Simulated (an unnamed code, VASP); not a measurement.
# Timings for RhSbSe: r²SCAN

The system is a crystal of composition RhSbSe. A relaxation of cell and atoms at the r²SCAN+rVV10 level (6 atoms, 6×6×4 k mesh) finished in 3.4 min in the unnamed code, on 2 threads of an Arm Neoverse V1.

Starting cell: 6 atoms, space group Pmmn, edges of 4.114, 3.723 and 8.808 Å, angles of 90°, 22.49 Å³ per atom. Relaxation of cell and atoms, computed with the unnamed code. Settings: plane waves to 500 eV with PAW; a 6×6×4 k mesh; no spin polarisation. r²SCAN+rVV10 took 3.4 min on 2 threads of an Arm Neoverse V1. Result: relaxed volume 23.37 Å³/atom, no gap.

The cell is the same as at the start above. Single point with forces, stress and fields on a grid, computed with VASP 6.6.1. Settings: plane waves to 500 eV with PAW (Rh_pv, Sb, Se); a 6×6×4 k mesh; no spin polarisation; PBEsol. Result: no gap, pressure 0.0 GPa, largest force 0.059 eV/Å.

The r²SCAN+rVV10 run was launched with `dft run input.yaml --threads 2 --pin off --max-ram 2211MiB --backend cpu --events-out ev --progress --plain --runs-dir out`.

Times are wall-clock times, each measured once on a host shared with other jobs, which makes it rough. The unnamed code was a development build of December 2026, and later builds may differ in speed. Results belong to these settings; their convergence is not shown here.
